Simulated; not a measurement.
Timings for MgH4O2Cl2: PBE, CCSD(T) and more

MgH4O2Cl2 has 9 atoms, and is taken here as neutral and with spin multiplicity 1. A run at the CCSD(T)/def2-TZVP level (192 basis functions) finished in 83 s, on 4 threads of an Arm Neoverse V2, building on an earlier run. Every run below took under five minutes.

Neighbour distances: Mg–Cl 2.26 Å, Mg–O 2.06 Å, O–H 0.97 Å. Single points, computed with an electronic-structure code. Settings: no search from other starts. Each one ran with 4 threads of an Arm Neoverse V2.

Method     Basis                      Energy (hartree)  Correlation energy (hartree)  HOMO–LUMO gap (eV)  Wall time  Notes
BLYP-D4    def2-TZVP (192 functions)  −1273.62930       –                             4.72                1.6 s      started from an earlier run
PBE-D4     def2-TZVP (192 functions)  −1272.98739       –                             4.93                1.6 s      started from an earlier run
B97M-V     def2-TZVP (192 functions)  −1273.32319       –                             5.50                7.0 s      started from an earlier run
r²SCAN-D4  def2-TZVP (192 functions)  −1273.49637       –                             5.92                3.4 s      started from an earlier run
HF         6-31G (65 functions)       −1270.76680       –                             13.23               0.25 s
LC-ωPBE    def2-TZVP (192 functions)  −1273.24988       –                             12.01               1.9 s      started from an earlier run
PBE0-D4    def2-TZVP (192 functions)  −1273.08614       –                             7.13                2.3 s      started from an earlier run
ωB97M-V    def2-TZVP (192 functions)  −1273.54579       –                             10.84               7.0 s      started from an earlier run
PBE-QIDH   def2-TZVP (192 functions)  −1272.86319       –                             –                   3.7 s      13 frozen orbitals; started from an earlier run
RPA@PBE    def2-TZVP (192 functions)  −1272.62338       −1.67983                      –                   3.4 s      13 frozen orbitals; started from an earlier run
CCSD(T)    def2-TZVP (192 functions)  −1272.15072       −1.15950                      –                   83 s       13 frozen orbitals; started from an earlier run

No ratio to PBE-D4/def2-TZVP is drawn for the higher levels, because of a start from an earlier run.

The CCSD(T)/def2-TZVP run was launched with:
    dft run in.yaml --threads 4 --pin off --events-out ev --progress --plain --max-ram 3916MiB

Times are wall-clock times, each measured once on a host shared with other jobs, which makes it rough. The times of the program are those of a development build of December 2026. The results hold for the settings shown, and need not be converged.
